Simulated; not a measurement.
# The cost of calculations on B32P31Br

The system is a supercell of composition B32P31Br with a charge of +1 per cell. A run at the HSE06 level (64 atoms, 1×1×1 shifted k mesh) needed 3.4 min, on 7 threads of an Arm Neoverse V2.

Cell: 64 atoms, edges of 9.040 Å, angles of 90°, 11.54 Å³ per atom. Single point with forces, populations and analysis of states, computed with an electronic-structure code. Settings: plane waves to 420 eV with PAW; a 1×1×1 shifted k mesh; spin-polarised; symmetry off. HSE06 took 3.4 min on 7 threads of an Arm Neoverse V2. Result: largest force 0.060 eV/Å.

At one k point in this cell, the results of HSE06 may be off.

Starting cell: 64 atoms, edges of 9.040 Å, angles of 90°, 11.54 Å³ per atom. Its atoms' positions may differ from those above. Relaxation of the atoms, run with an electronic-structure code. Further output: populations. Settings: plane waves to 420 eV with PAW; a 1×1×1 shifted k mesh; spin-polarised; symmetry off. PBEsol took 63 s on 7 threads of an Arm Neoverse V2. Result: gap 0.20 eV, net moment 1.00 μB.

The HSE06 run was launched with `dft run in.yaml --threads 7 --pin off --max-ram 13300MiB --runs-dir r --events-out ev --progress --plain`.

Each time is the wall time of a single run on a shared host, where other jobs can slow it. The times of the program are those of a development build of December 2026. With spin, its times can include a search for a lower state. Gaps lie between the cell's highest filled and lowest empty level on the k mesh. The results hold for the settings shown, and need not be converged.
